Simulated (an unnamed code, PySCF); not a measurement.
# CH9ClSi4 at 4 levels of theory: results, times and hardware

CH9ClSi4 (SMILES C[SiH]1[SiH2][SiH2][SiH]1Cl) has 15 atoms, and is taken here as neutral and with spin multiplicity 1. A run at the CCSD(T)/def2-SVP level (149 basis functions) needed 19 s in the unnamed code, on 4 threads of an Arm Neoverse V1.

Neighbour distances include: Si–Cl 2.12 Å, Si–Si 2.36 to 2.38 Å, Si–C 1.89 Å, Si–H 1.50 to 1.51 Å. Single points, computed with the unnamed code. Each one ran with 4 threads of an Arm Neoverse V1.
- MP2 (def2-TZVPP, 367 functions; 26 frozen orbitals): 12 s; energy −1659.30591 hartree, correlation energy −0.85302 hartree
- CCSD(T) (def2-SVP, 149 functions; 26 frozen orbitals): 19 s; energy −1658.62506 hartree, correlation energy −0.78193 hartree

No ratio is drawn from the two times, since the runs differ in settings.

Another geometry was used too. Neighbour distances include: Si–Cl 2.06 Å, Si–Si 2.36 to 2.38 Å, Si–C 1.91 Å, Si–H 1.47 to 1.48 Å. TDDFT calculation with polarisability, run with PySCF 2.14.0 (with in-house routines). Settings: def2-SVPD (215 functions); density fitting; HSE06 (3 singlets and 5 triplets). Result: lowest singlet excitation 4.03 eV, HOMO–LUMO gap 4.64 eV.

Neighbour distances include: Si–Cl 2.06 Å, Si–Si 2.36 to 2.38 Å, Si–C 1.91 Å, Si–H 1.47 to 1.48 Å. Single point, run with the unnamed code. Settings: def2-SVP (149 functions); no search from other starts. r²SCAN-D4 took 2.5 s on 4 threads of an Arm Neoverse V1. Result: energy −1661.04529 hartree.

The CCSD(T)/def2-SVP run was launched with `dft run input.yaml --threads 4 --pin off --max-ram 7830MiB --events-out events.jsonl --progress --plain --runs-dir runs`.

Times are wall-clock times, each measured once on a shared host, where other jobs can slow it. The unnamed code was a development build of December 2026, and later builds may differ in speed. Unless noted, its times include a search for a lower state from other starts. Results belong to these settings; their convergence is not shown here.
